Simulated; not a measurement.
WN2H2Br2: results and run times by method

WN2H2Br2 has 7 atoms, and is taken here with a charge of −1 and with spin multiplicity 2. A run at the PBE0-D4/def2-TZVPD level (249 basis functions) finished in 25 s, on 2 threads of an AMD EPYC 7R13 (Zen 3). Every run below took under a minute.

Neighbour distances: W–Br 2.45 Å, W–N 1.76 Å, N–H 1.02 Å. Single points, run with an electronic-structure code. Settings: def2-TZVPD (249 functions); unrestricted; no search from other starts; core potential. Hardware for each run: 2 threads of an AMD EPYC 7R13 (Zen 3).

Method      Energy (hartree)  Wall time  Notes
PBE-D4      −5325.53664       11 s       started from an earlier run
PBE0-D4     −5325.65058       25 s
r²SCANh-D4  −5326.29652       29 s       started from an earlier run

No ratio to PBE-D4 is drawn for PBE0-D4 or r²SCANh-D4, because of different settings or a start from an earlier run. The highest filled level lies above zero in at least one run, where the extra charge is then held only by the finite basis.

The PBE0-D4 run was launched with:
    dft run in.yaml --threads 2 --pin off --events-out ev --progress --plain --max-ram 22528MiB --backend cpu

Each time is the wall time of a single run on a host shared with other jobs, which makes it rough. The program was a development build of December 2026, and later builds may differ in speed. The results hold for the settings shown, and need not be converged.
